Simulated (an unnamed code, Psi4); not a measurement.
# Timings for CH5GeSi: PBE and more

CH5GeSi has 8 atoms, and is taken here as neutral and with spin multiplicity 2.

Neighbour distances include: Ge–Si 2.32 Å, Ge–C 2.03 Å, Si–C 1.89 Å, Ge–H 1.53 Å. Single points, computed with the unnamed code. Settings: def2-SVP (89 functions); unrestricted. Hardware for each run: 1 thread of an Arm Neoverse V2.
- PBE: 3.6 s; energy −2406.61444 hartree
- B3LYP: 5.1 s; energy −2407.20372 hartree

Another geometry was used too. Neighbour distances include: Ge–Si 2.30 Å, Ge–C 2.01 Å, Si–C 1.88 Å, Ge–H 1.53 Å. Single point, computed with Psi4 1.11. Settings: def2-SVP (89 functions); unrestricted; density fitting; density fitting for correlation; MP2 (15 frozen orbitals). Result: energy −2405.05830 hartree, correlation energy −0.45313 hartree.

The MP2 run was launched with `psi4 -i job.in -o job.out -n 1`.

Times are wall-clock times, each measured once on a host shared with other jobs, which makes it rough. The times of the unnamed code are those of a development build of December 2026. Unless noted, its times include a search for a lower state from other starts. Results belong to these settings; their convergence is not shown here.
